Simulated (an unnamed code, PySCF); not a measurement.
# C2H8OSSi at 10 levels of theory: results, times and hardware

C2H8OSSi (SMILES CSC[SiH2]O) has 13 atoms, and is taken here as neutral and with spin multiplicity 1. A run at the CCSD(T)/def2-TZVPP level (289 basis functions) finished in 4.8 min in the unnamed code, on 4 threads of an Arm Neoverse V1.

Neighbour distances include: C–S 1.80 to 1.81 Å, Si–O 1.64 Å, Si–C 1.88 Å, Si–H 1.48 to 1.49 Å. Single points, run with the unnamed code. Hardware for each run: 4 threads of an Arm Neoverse V1.

| Method | Basis | Energy (hartree) | Correlation energy (hartree) | HOMO–LUMO gap (eV) | Dipole (D) | Wall time | Notes |
| --- | --- | --- | --- | --- | --- | --- | --- |
| PBE-D4 | def2-TZVPP (289 functions) | −843.56147 | – | 4.69 | 2.03 | 3.4 s | also forces |
| r²SCAN-D4 | def2-TZVPP (289 functions) | −843.93286 | – | 5.26 | 2.05 | 6.5 s | also forces |
| PBE0-D4 | def2-TZVPP (289 functions) | −843.63872 | – | 6.77 | – | 4.3 s |  |
| ωB97M-V | def2-TZVPP (289 functions) | −843.95434 | – | 10.65 | 2.02 | 16 s | also forces |
| ωB97X-V | def2-TZVPP (289 functions) | −843.91892 | – | 11.12 | – | 11 s |  |
| B2PLYP | def2-TZVPP (289 functions) | −843.69619 | – | – | – | 7.5 s | 13 frozen orbitals |
| MP2 | def2-QZVPP (551 functions) | −842.85145 | −0.96569 | – | – | 35 s | 13 frozen orbitals |
| CCSD(T) | def2-TZVPP (289 functions) | −842.84833 | −0.99081 | – | – | 4.8 min | 13 frozen orbitals |

With matching settings and hardware, r²SCAN-D4/def2-TZVPP took about 1.9 times as long as PBE-D4/def2-TZVPP, and ωB97M-V/def2-TZVPP about 4.5 times. No ratio to PBE-D4/def2-TZVPP is drawn for the other higher levels, since the runs differ in settings.

Neighbour distances include: C–S 1.80 to 1.81 Å, Si–O 1.64 Å, Si–C 1.88 Å, Si–H 1.48 to 1.49 Å. Single points, computed with PySCF 2.14.0. Hardware for each run: 1 thread of an Intel Xeon at 2.5 GHz (Skylake/Cascade Lake).

| Method | Basis | Energy (hartree) | Correlation energy (hartree) | HOMO–LUMO gap (eV) | Dipole (D) | Notes |
| --- | --- | --- | --- | --- | --- | --- |
| HF | def2-SVP (118 functions) | −841.42234 | – | 13.57 | 2.26 | also forces |
| PBE0 | def2-SVP (118 functions) | −843.19690 | – | 7.26 | 2.11 | also forces |
| CCSD(T) | 6-31G (69 functions) | −842.03019 | −0.47261 | – | – | 13 frozen orbitals |

The CCSD(T)/def2-TZVPP run was launched with `dft run in.yaml --threads 4 --pin off --events-out ev --progress --plain --max-ram 10444MiB`.

Times are wall-clock times, each measured once on a shared host, where other jobs can slow it. The unnamed code was a development build of December 2026, and later builds may differ in speed. Unless noted, its times include a search for a lower state from other starts. The results hold for the settings shown, and need not be converged.
